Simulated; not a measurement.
# How long does CCSDT(Q) take for AgH?

AgH has 2 atoms, and is taken here with a charge of +1 and with spin multiplicity 4, which need not be its ground state. A run at the CCSDT(Q)/def2-SVP level (36 basis functions) needed 33 s, on 1 thread of an AMD EPYC. Every run below took under a minute.

Neighbour distances: Ag–H 1.68 Å. Single points, computed with an electronic-structure code. Settings: core potential. Each one ran with 1 thread of an AMD EPYC.

| Method | Basis | Energy (hartree) | Correlation energy (hartree) | Wall time | Notes |
| --- | --- | --- | --- | --- | --- |
| PBE | def2-SVP (36 functions) | −146.93096 | – | 11 s | unrestricted |
| r²SCAN | def2-SVP (36 functions) | −146.97888 | – | 35 s | unrestricted; also forces |
| HF | def2-SVP (36 functions) | −146.12505 | – | 2.0 s | unrestricted |
| B3LYP | def2-SVP (36 functions) | −146.98010 | – | 5.5 s | unrestricted |
| PBE0 | def2-SVP (36 functions) | −146.92307 | – | 5.5 s | unrestricted; also forces |
| ωB97X-V | def2-SVP (36 functions) | −146.88958 | – | 19 s | unrestricted |
| B2PLYP | def2-SVP (36 functions) | −146.71479 | – | 9.0 s | 4 frozen orbitals; unrestricted |
| MP2 | def2-TZVP (46 functions) | −146.39860 | −0.24068 | 1.7 s | 4 frozen orbitals; restricted open-shell; no search from other starts; also forces |
| RPA@PBE | def2-SVP (36 functions) | −146.41187 | −0.30362 | 20 s | 4 frozen orbitals; unrestricted |
| SC-NEVPT2(3,8) | def2-SVP (36 functions) | −146.41427 | – | 30 s | restricted open-shell |
| CCSD(T) | def2-SVP (36 functions) | −146.31657 | −0.19152 | 15 s | 4 frozen orbitals; unrestricted; also forces |
| CCSDT(Q) | def2-SVP (36 functions) | −146.31680 | −0.19175 | 33 s | 4 frozen orbitals; unrestricted |

No ratio to PBE/def2-SVP is drawn for the higher levels, because of different settings or searches for a lower state. CCSDT(Q)/def2-SVP lies 0.23 millihartree below CCSD(T)/def2-SVP.

The CCSDT(Q)/def2-SVP run was launched with `dft run in.yaml --threads 1 --pin off --events-out ev --progress --plain --max-ram 2393MiB`.

Times are wall-clock times, each measured once on a shared host, where other jobs can slow it. The program was a development build of December 2026, and later builds may differ in speed. Unless noted, its times include a search for a lower state from other starts. Results belong to these settings; their convergence is not shown here.
